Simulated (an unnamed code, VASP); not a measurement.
What PBE and PBE0 cost for BeNi

The system is a crystal of composition BeNi. A run at the PBE0 level (2 atoms, 5×5×5 k mesh) needed 3.6 min in VASP, with 1 MPI rank on an AMD EPYC 7R13 (Zen 3).

Starting cell: 2 atoms, space group Pm-3m, edges of 2.587 Å, angles of 90°, 8.66 Å³ per atom. Relaxations of cell and atoms, run with the unnamed code. Settings: no spin polarisation.

Method      Basis        k mesh    Relaxed volume (Å³/atom)  Gap (eV)
PBE-D3(BJ)  PAW, 420 eV  22×22×22  8.52                      none
r²SCAN      PAW, 500 eV  18×18×18  8.67                      none

Another cell: 2 atoms, space group Pm-3m, edges of 2.659 Å, angles of 90°, 9.40 Å³ per atom. Single point, run with VASP 6.6.1. Settings: plane waves to 520 eV with PAW (Be, Ni); a 5×5×5 k mesh; no spin polarisation. PBE0 took 3.6 min with 1 MPI rank on an AMD EPYC 7R13 (Zen 3). Result: no gap, pressure −14.7 GPa.

The time of PBE0 includes a first step with PBE, which took 3.1 s. A busy host probably lengthened the run of PBE0.

Each step of the PBE0 run was launched with:
    mpirun -np 1 vasp_std > vasp.out

Each time is the wall time of a single run on a shared host, where other jobs can slow it. The 5×5×5 mesh is coarse, and a denser one would cost more. The results hold for the settings shown, and need not be converged.
